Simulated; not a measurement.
# What PBE and CCSD(T) cost for CaCl2

CaCl2 has 3 atoms, and is taken here with a charge of −1 and with spin multiplicity 2. A run at the CCSD(T)/def2-TZVPPD level (138 basis functions) took 8.0 s, on 4 threads of an Arm Neoverse V2, building on an earlier run. Every run below took under ten seconds.

Neighbour distances: Ca–Cl 2.54 Å. Single points, computed with an electronic-structure code. Settings: unrestricted. Each run used 4 threads of an Arm Neoverse V2.

| Method | Basis | Energy (hartree) | Correlation energy (hartree) | Wall time | Notes |
| --- | --- | --- | --- | --- | --- |
| BLYP-D4 | def2-TZVPD (128 functions) | −1598.23795 | – | 1.6 s | no search from other starts; started from an earlier run |
| PBE-D4 | def2-TZVPD (128 functions) | −1597.63569 | – | 1.4 s | no search from other starts; started from an earlier run |
| r²SCAN-D3(BJ) | def2-mTZVPP (82 functions) | −1598.12625 | – | 2.5 s | no search from other starts; also forces |
| HF | def2-TZVPD (128 functions) | −1596.00713 | – | 0.90 s | no search from other starts; started from an earlier run |
| B3LYP-D4 | def2-TZVPD (128 functions) | −1598.28982 | – | 2.0 s | no search from other starts; started from an earlier run |
| PBE0-D4 | def2-TZVPD (128 functions) | −1597.75554 | – | 2.7 s | started from an earlier run |
| ωB97X-V | def2-TZVPD (128 functions) | −1598.00346 | – | 5.5 s | no search from other starts; started from an earlier run |
| MP2 | def2-TZVPD (128 functions) | −1596.58822 | −0.58108 | 0.85 s | 15 frozen orbitals; no search from other starts; started from an earlier run |
| RPA@PBE | def2-TZVPD (128 functions) | −1596.91889 | −0.95107 | 2.0 s | 15 frozen orbitals; no search from other starts; started from an earlier run |
| CCSD(T) | def2-TZVPPD (138 functions) | −1596.66370 | −0.65650 | 8.0 s | 15 frozen orbitals; no search from other starts; started from an earlier run |

No ratio to PBE-D4/def2-TZVPD is drawn for the higher levels, because of different settings or a start from an earlier run. The highest filled level lies above zero in at least one run, where the extra charge is then held only by the finite basis.

The CCSD(T)/def2-TZVPPD run was launched with `dft run in.yaml --threads 4 --pin off --events-out ev --progress --plain --max-ram 3916MiB`.

Times are wall-clock times, each measured once on a host shared with other jobs, which makes it rough. The times of the program are those of a development build of December 2026. Unless noted, its times include a search for a lower state from other starts. The results hold for the settings shown, and need not be converged.
